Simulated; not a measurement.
ZnGeN2: results and run times by method

The system is a crystal of composition ZnGeN2. A run at the HSE06 level (8 atoms, 6×6×2 k mesh) needed 3.4 min, on one NVIDIA H100 GPU and 2 threads of an AMD EPYC 7R13 (Zen 3). Every run below took under five minutes.

Cell: 8 atoms, space group P3m1, edges of 3.234, 3.234 and 10.543 Å, angles of 90°, 90° and 120°, 11.94 Å³ per atom. Single points with forces, stress and bands on a path, run with an electronic-structure code. Settings: no spin polarisation.

Method  Basis        k mesh   Gap (eV)  Pressure (GPa)  Largest force (eV/Å)  Wall time  Hardware
PBE     PAW, 420 eV  12×12×4  none      5.6             0.404                 23 s       2 threads, AMD EPYC 7R13 (Zen 3)
r²SCAN  PAW, 500 eV  12×12×4  none      0.0             0.009                 34 s       2 threads, AMD EPYC 7R13 (Zen 3)
HSE06   PAW, 420 eV  6×6×2    none      −1.0            0.467                 3.4 min    1 × NVIDIA H100 + 2 threads, AMD EPYC 7R13 (Zen 3)

No ratio to PBE is drawn for r²SCAN or HSE06, since the runs differ in hardware or settings.

Starting cell: 4 atoms, space group P3m1, edges of 3.211, 3.211 and 5.356 Å, angles of 90°, 90° and 120°, 11.96 Å³ per atom. Relaxations of cell and atoms, run with an electronic-structure code. Settings: a 12×12×4 k mesh; no spin polarisation. Each run used 2 threads of an Arm Neoverse V1.

Method  Basis        Relaxed volume (Å³/atom)  Gap (eV)  Wall time
LDA     PAW, 420 eV  11.15                     none      29 s
r²SCAN  PAW, 500 eV  11.53                     none      61 s

No cost ratio is given, since the runs differ in settings.

Starting cell: 4 atoms, space group P3m1, edges of 3.171, 3.171 and 5.298 Å, angles of 90°, 90° and 120°, 11.53 Å³ per atom. Relaxation of cell and atoms, computed with an electronic-structure code. Further output: fields on a grid. Settings: plane waves to 420 eV with PAW; a 6×6×4 k mesh; no spin polarisation. HSE06 took 3.2 min on 2 threads of an Arm Neoverse V1. Result: relaxed volume 11.54 Å³/atom, gap 0.60 eV.

The HSE06 (relaxation) run was launched with:
    dft run input.yaml --threads 2 --pin off --max-ram 2211MiB --backend cpu --events-out ev --progress --plain --runs-dir out

Times are wall-clock times, each measured once on a host shared with other jobs, which makes it rough. Other jobs may have used the GPU too. The program was a development build of December 2026, and later builds may differ in speed. Gaps are read on the k mesh, which can miss the band edges. The results hold for the settings shown, and need not be converged.
